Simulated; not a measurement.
# How long does HSE06 take for GdMn3?

The system is a crystal of composition GdMn3. A run at the HSE06 level (4 atoms, 6×6×6 k mesh) needed 2.9 min, on 2 threads of an Arm Neoverse V2, building on an earlier run. Every run below took under five minutes.

Cell: 4 atoms, space group Pm-3m, edges of 4.131 Å, angles of 90°, 17.62 Å³ per atom. Single points with forces, stress and populations, run with an electronic-structure code. Settings: plane waves to 420 eV with PAW. Each one ran with 2 threads of an Arm Neoverse V2.
- PBE+U (8×8×8 mesh; U = 6 eV on Gd; no spin polarisation): 11 s; no gap, pressure −19.7 GPa
- HSE06 (6×6×6 mesh; spin-polarised; started from an earlier run; also fields on a grid): 2.9 min; no gap, pressure 10.4 GPa, net moment 3.18 μB

No ratio is drawn from the two times, since the runs differ in settings.

The HSE06 run was launched with `dft run input.yaml --threads 2 --pin off --max-ram 2662MiB --backend cpu --events-out ev --progress --plain --runs-dir out`.

Each time is the wall time of a single run on a host shared with other jobs, which makes it rough. The times of the program are those of a development build of December 2026. With spin, its times can include a search for a lower state. Results belong to these settings; their convergence is not shown here.
